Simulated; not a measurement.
# C3H7NO3Si at 3 levels of theory: results, times and hardware

C3H7NO3Si (SMILES O=CC[SiH](O)NC=O) has 15 atoms, and is taken here as neutral and with spin multiplicity 1. A run at the CCSD(T)/def2-SVP level (151 basis functions) took 52 s, on 4 threads of an Arm Neoverse V1. Every run below took under a minute.

Neighbour distances include: Si–O 1.64 Å, Si–N 1.77 Å, Si–C 1.89 Å, C–O 1.21 to 1.22 Å. Single points, run with an electronic-structure code. Each run used 4 threads of an Arm Neoverse V1.

| Method | Basis | Energy (hartree) | Correlation energy (hartree) | Wall time | Notes |
| --- | --- | --- | --- | --- | --- |
| MP2 | def2-TZVPP (357 functions) | −687.43787 | −1.50614 | 12 s | 12 frozen orbitals |
| CCSD(T) | def2-SVP (151 functions) | −686.63873 | −1.29097 | 52 s | 12 frozen orbitals |

No ratio is drawn from the two times, since the runs differ in settings.

Another geometry was used too. Neighbour distances include: Si–O 1.61 Å, Si–N 1.76 Å, Si–C 1.91 Å, C–O 1.21 Å. Single point, run with an electronic-structure code. Settings: def2-SVP (151 functions); no search from other starts. r²SCAN-D4 took 2.5 s on 4 threads of an Arm Neoverse V1. Result: energy −687.90948 hartree.

The CCSD(T)/def2-SVP run was launched with `dft run input.yaml --threads 4 --pin off --max-ram 7830MiB --events-out events.jsonl --progress --plain --runs-dir runs`.

Each time is the wall time of a single run on a shared host, where other jobs can slow it. The times of the program are those of a development build of December 2026. Unless noted, its times include a search for a lower state from other starts. Results belong to these settings; their convergence is not shown here.
